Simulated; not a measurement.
# Timings for In32P31F: PBE, HSE06 and more

The system is a supercell of composition In32P31F with a charge of +2 per cell. A run at the HSE06 level (64 atoms, 1×1×1 k mesh) needed 62 s, on one NVIDIA H100 GPU and 2 threads of an AMD EPYC 7R13 (Zen 3). Every run below took under five minutes.

Cell: 64 atoms, edges of 11.756 Å, angles of 90°, 25.39 Å³ per atom. Single points with forces, populations and analysis of states, computed with an electronic-structure code. Settings: no spin polarisation.

| Method | Basis | k mesh | Gap (eV) | Largest force (eV/Å) | Wall time | Hardware | Notes |
| --- | --- | --- | --- | --- | --- | --- | --- |
| PBE | PAW, 420 eV | 1×1×1 shifted | 1.39 | 0.193 | 5.9 s | 1 × NVIDIA H100 + 2 threads, AMD EPYC 7R13 (Zen 3) | symmetry off |
| PBEsol | PAW, 420 eV | 1×1×1 | 0.43 | 0.093 | 5.3 s | 1 × NVIDIA H100 + 2 threads, AMD EPYC 7R13 (Zen 3) |  |
| r²SCAN | PAW, 500 eV | 1×1×1 shifted | 1.61 | 0.071 | 16 s | 1 × NVIDIA H100 + 4 threads, AMD EPYC 7R13 (Zen 3) | symmetry off; also fields on a grid |
| HSE06 | PAW, 420 eV | 1×1×1 | 1.29 | 0.127 | 62 s | 1 × NVIDIA H100 + 2 threads, AMD EPYC 7R13 (Zen 3) |  |

No ratio to PBE is drawn for r²SCAN or HSE06, since the runs differ in hardware or settings. The gap is 0.86 eV wider with HSE06 than with PBEsol.

The HSE06 run was launched with `dft run in.yaml --threads 2 --pin off --max-ram 20900MiB --runs-dir r --events-out ev --progress --plain --backend cuda --devices 0, --max-vram 18GiB`.

Each time is the wall time of a single run on a host shared with other jobs, which makes it rough. Other jobs may have used the GPU too. The program was a development build of December 2026, and later builds may differ in speed. Gaps lie between the cell's highest filled and lowest empty level on the k mesh. Results belong to these settings; their convergence is not shown here.
